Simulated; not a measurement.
CH7SbSi: results and run times by method

CH7SbSi (SMILES [CH2][SbH2+][SiH3]) has 10 atoms, and is taken here with a charge of +1 and with spin multiplicity 2. A run at the r²SCAN-D4/def2-SVP level (93 basis functions) finished in 3.3 s, on 2 threads of an Intel Xeon at 2.7 GHz. Every run below took under ten seconds.

Neighbour distances include: Si–Sb 2.69 Å, C–Sb 2.05 Å, Sb–H 1.65 Å, Si–H 1.46 Å. Single points, computed with an electronic-structure code. Settings: unrestricted. Each run used 2 threads of an Intel Xeon at 2.7 GHz.

Method     Basis                    Energy (hartree)  Wall time  Notes
r²SCAN-D4  def2-SVP (93 functions)  −571.60188        3.3 s      no search from other starts; core potential
HF         STO-3G (48 functions)    −6578.24870       0.71 s

No ratio is drawn from the two times, since the runs differ in settings.

The r²SCAN-D4/def2-SVP run was launched with:
    dft run input.yaml --threads 2 --pin off --max-ram 4350MiB --events-out events.jsonl --progress --plain --runs-dir runs

Each time is the wall time of a single run on a host shared with other jobs, which makes it rough. The program was a development build of December 2026, and later builds may differ in speed. Unless noted, its times include a search for a lower state from other starts. Results belong to these settings; their convergence is not shown here.
